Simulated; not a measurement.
# CHSSi: results and run times by method

CHSSi (SMILES [C]#[Si]S) has 4 atoms, and is taken here as neutral and with spin multiplicity 2. A run at the CCSD(T)/def2-TZVPP level (129 basis functions) finished in 44 s, on 2 threads of an Intel Xeon Platinum 8259CL (Cascade Lake). Every run below took under a minute.

Neighbour distances: Si–S 2.12 Å, Si–C 1.82 Å, S–H 1.35 Å. Single points, computed with an electronic-structure code. Settings: def2-TZVPP (129 functions); unrestricted. Each run used 2 threads of an Intel Xeon Platinum 8259CL (Cascade Lake).
- PBE-D4: 11 s; energy −725.87114 hartree
- r²SCAN-D4: 28 s; energy −726.15845 hartree
- B3LYP-D4: 17 s; energy −726.27654 hartree
- PBE0-D4: 17 s; energy −725.92511 hartree
- ωB97M-V: 21 s; energy −726.17408 hartree
- CCSD(T) (11 frozen orbitals): 44 s; energy −725.21783 hartree, correlation energy −0.42519 hartree

No ratio to PBE-D4 is drawn for the higher levels, because of different settings or searches for a lower state. ⟨S²⟩ of the unrestricted determinant reaches 1.74, against 0.75 for a pure spin state. The T1 diagnostic reaches 0.065, so coupled cluster is less dependable here than usual.

The CCSD(T) run was launched with `dft run in.yaml --threads 2 --pin off --events-out ev --progress --plain --max-ram 4352MiB`.

Times are wall-clock times, each measured once on a shared host, where other jobs can slow it. The program was a development build of December 2026, and later builds may differ in speed. Unless noted, its times include a search for a lower state from other starts. The results hold for the settings shown, and need not be converged.
